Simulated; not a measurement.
# What HF and r²SCAN cost for C3H10BeSi

C3H10BeSi (SMILES [BeH][SiH2]CCC) has 15 atoms, and is taken here as neutral and with spin multiplicity 1. A run at the r²SCAN-D4/def2-SVP level (119 basis functions) needed 2.9 s, on 2 threads of an Intel Xeon at 2.7 GHz. Every run below took under ten seconds.

Neighbour distances include: Si–C 1.91 Å, Be–Si 2.16 Å, C–C 1.52 Å, Si–H 1.48 Å. Single points, computed with an electronic-structure code. Each one ran with 2 threads of an Intel Xeon at 2.7 GHz.
- r²SCAN-D4 (def2-SVP, 119 functions; no search from other starts): 2.9 s; energy −424.22175 hartree
- HF (STO-3G, 39 functions): 0.39 s; energy −418.07459 hartree

No cost ratio is given, since the runs differ in settings.

The r²SCAN-D4/def2-SVP run was launched with `dft run input.yaml --threads 2 --pin off --max-ram 4350MiB --events-out events.jsonl --progress --plain --runs-dir runs`.

Times are wall-clock times, each measured once on a shared host, where other jobs can slow it. The program was a development build of December 2026, and later builds may differ in speed. Unless noted, its times include a search for a lower state from other starts. Results belong to these settings; their convergence is not shown here.
